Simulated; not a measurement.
# What HF and r²SCAN cost for CH5ClFSi2

CH5ClFSi2 (SMILES C[Si+](Cl)[SiH2]F) has 10 atoms, and is taken here with a charge of +1 and with spin multiplicity 1. A run at the r²SCAN-D4/def2-SVP level (107 basis functions) needed 1.1 s, on 2 threads of an Intel Xeon 6975P-C (Granite Rapids). Every run below took under ten seconds.

Neighbour distances include: Si–Cl 1.97 Å, Si–Si 2.37 Å, Si–F 1.60 Å, Si–C 1.89 Å. Single points, computed with an electronic-structure code. Each run used 2 threads of an Intel Xeon 6975P-C (Granite Rapids).
- r²SCAN-D4 (def2-SVP, 107 functions; no search from other starts): 1.1 s; energy −1179.35736 hartree, HOMO–LUMO gap 3.64 eV
- HF (STO-3G, 42 functions): 0.16 s; energy −1164.02492 hartree

No cost ratio is given, since the runs differ in settings.

The r²SCAN-D4/def2-SVP run was launched with `dft run input.yaml --threads 2 --pin off --max-ram 4350MiB --events-out events.jsonl --progress --plain --runs-dir runs`.

Each time is the wall time of a single run on a shared host, where other jobs can slow it. The program was a development build of December 2026, and later builds may differ in speed. Unless noted, its times include a search for a lower state from other starts. The results hold for the settings shown, and need not be converged.
